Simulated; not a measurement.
# The cost of calculations on C6H5NO2

C6H5NO2 (SMILES N#CC1=C(O)CC(=O)C1) has 14 atoms, and is taken here as neutral and with spin multiplicity 1. A run at the CCSD(T)/def2-SVP level (151 basis functions) finished in 1.8 min, on 2 threads of an Arm Neoverse V2.

Neighbour distances include: C–O 1.20 to 1.33 Å, C–N 1.17 Å, C–C 1.37 to 1.53 Å, O–H 0.97 Å. Single points, computed with an electronic-structure code. Hardware for each run: 2 threads of an Arm Neoverse V2.

| Method | Basis | Energy (hartree) | Correlation energy (hartree) | Wall time | Notes |
| --- | --- | --- | --- | --- | --- |
| MP2 | def2-TZVPP (349 functions) | −436.02869 | −1.58626 | 25 s | 9 frozen orbitals |
| CCSD(T) | def2-SVP (151 functions) | −435.32281 | −1.38276 | 1.8 min | 9 frozen orbitals |

No cost ratio is given, since the runs differ in settings.

Another geometry was used too. Neighbour distances include: C–O 1.20 to 1.34 Å, C–N 1.15 Å, C–C 1.35 to 1.52 Å, O–H 0.97 Å. Single point, computed with an electronic-structure code. Settings: def2-SVP (151 functions); no search from other starts. r²SCAN-D4 took 4.5 s on 2 threads of an Arm Neoverse V2. Result: energy −436.25627 hartree, HOMO–LUMO gap 4.32 eV.

The CCSD(T)/def2-SVP run was launched with `dft run input.yaml --threads 2 --pin off --max-ram 5220MiB --events-out events.jsonl --progress --plain --runs-dir runs`.

Each time is the wall time of a single run on a host shared with other jobs, which makes it rough. The program was a development build of December 2026, and later builds may differ in speed. Unless noted, its times include a search for a lower state from other starts. Results belong to these settings; their convergence is not shown here.
